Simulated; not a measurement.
C5H11PS: results and run times by method

C5H11PS (SMILES CC=CP(C)(C)=S) has 18 atoms, and is taken here as neutral and with spin multiplicity 1. A run at the CCSD(T)/def2-SVP level (161 basis functions) finished in 47 s, on 4 threads of an Arm Neoverse V1. Every run below took under a minute.

Neighbour distances: P–S 1.96 Å, C–P 1.82 to 1.84 Å, C–C 1.34 to 1.50 Å, C–H 1.10 Å. Single points, computed with an electronic-structure code. Hardware for each run: 4 threads of an Arm Neoverse V1.

Method   Basis                       Energy (hartree)  Correlation energy (hartree)  Wall time  Notes
MP2      def2-TZVPP (393 functions)  −935.32519        −1.18450                      13 s       15 frozen orbitals
CCSD(T)  def2-SVP (161 functions)    −934.72541        −1.06774                      47 s       15 frozen orbitals

No ratio is drawn from the two times, since the runs differ in settings.

Another geometry was used too. Neighbour distances: P–S 1.94 Å, C–P 1.81 to 1.84 Å, C–C 1.33 to 1.49 Å, C–H 1.08 to 1.09 Å. Single point, run with an electronic-structure code. Settings: def2-SVP (161 functions); no search from other starts. r²SCAN-D4 took 2.8 s on 4 threads of an Arm Neoverse V1. Result: energy −936.17077 hartree.

The CCSD(T)/def2-SVP run was launched with:
    dft run input.yaml --threads 4 --pin off --max-ram 7830MiB --events-out events.jsonl --progress --plain --runs-dir runs

Times are wall-clock times, each measured once on a host shared with other jobs, which makes it rough. The times of the program are those of a development build of December 2026. Unless noted, its times include a search for a lower state from other starts. The results hold for the settings shown, and need not be converged.
